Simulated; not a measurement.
# How long does r²SCAN take for C4H6ClFO?

C4H6ClFO (SMILES COC(Cl)=CCF) has 13 atoms, and is taken here as neutral and with spin multiplicity 1. A run at the r²SCAN-D4/def2-SVP level (132 basis functions) finished in 1.7 s, on 4 threads of an Arm Neoverse V1. Every run below took under ten seconds.

Neighbour distances include: C–Cl 1.73 Å, C–F 1.38 Å, C–O 1.35 to 1.41 Å, C–C 1.33 to 1.49 Å. Single points, computed with an electronic-structure code. Each run used 4 threads of an Arm Neoverse V1.

| Method | Basis | Energy (hartree) | Wall time | Notes |
| --- | --- | --- | --- | --- |
| r²SCAN-D4 | def2-SVP (132 functions) | −790.66074 | 1.7 s | no search from other starts |
| HF | STO-3G (45 functions) | −779.52189 | 0.16 s |  |

No ratio is drawn from the two times, since the runs differ in settings.

The r²SCAN-D4/def2-SVP run was launched with `dft run input.yaml --threads 4 --pin off --max-ram 7830MiB --events-out events.jsonl --progress --plain --runs-dir runs`.

Times are wall-clock times, each measured once on a shared host, where other jobs can slow it. The program was a development build of December 2026, and later builds may differ in speed. Unless noted, its times include a search for a lower state from other starts. The results hold for the settings shown, and need not be converged.
